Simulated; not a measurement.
# The cost of calculations on CuGa63As64

The system is a supercell of composition CuGa63As64 with a charge of +1 per cell. A run at the HSE06 level (128 atoms, 1×1×1 shifted k mesh) needed 10 min, on one NVIDIA GB200 GPU and 8 threads of an Arm Neoverse V2.

Cell: 128 atoms, edges of 16.009 Å, angles of 60°, 22.67 Å³ per atom. Single point with forces, populations and analysis of states, computed with an electronic-structure code. Settings: plane waves to 420 eV with PAW; a 1×1×1 shifted k mesh; spin-polarised; symmetry off. HSE06 took 10 min on one NVIDIA GB200 GPU and 8 threads of an Arm Neoverse V2. Result: largest force 0.321 eV/Å.

At one k point in this cell, the results of HSE06 may be off.

Starting cell: 128 atoms, edges of 16.009 Å, angles of 60°, 22.67 Å³ per atom. Its atoms' positions may differ from those above. Relaxation of the atoms, computed with an electronic-structure code. Further output: populations. Settings: plane waves to 420 eV with PAW; a 1×1×1 shifted k mesh; spin-polarised; symmetry off. PBEsol took 20 s on one NVIDIA GB200 GPU and 8 threads of an Arm Neoverse V2. Result: no gap, net moment 0.85 μB.

The HSE06 run was launched with `dft run in.yaml --threads 8 --pin off --max-ram 118750MiB --runs-dir r --events-out ev --progress --plain --backend cuda --devices 0, --max-vram 170GiB`.

Each time is the wall time of a single run on a shared host, where other jobs can slow it. Other jobs may have used the GPU too. The program was a development build of December 2026, and later builds may differ in speed. With spin, its times can include a search for a lower state. The 1×1×1 mesh is coarse, and a denser one would cost more. The results hold for the settings shown, and need not be converged.
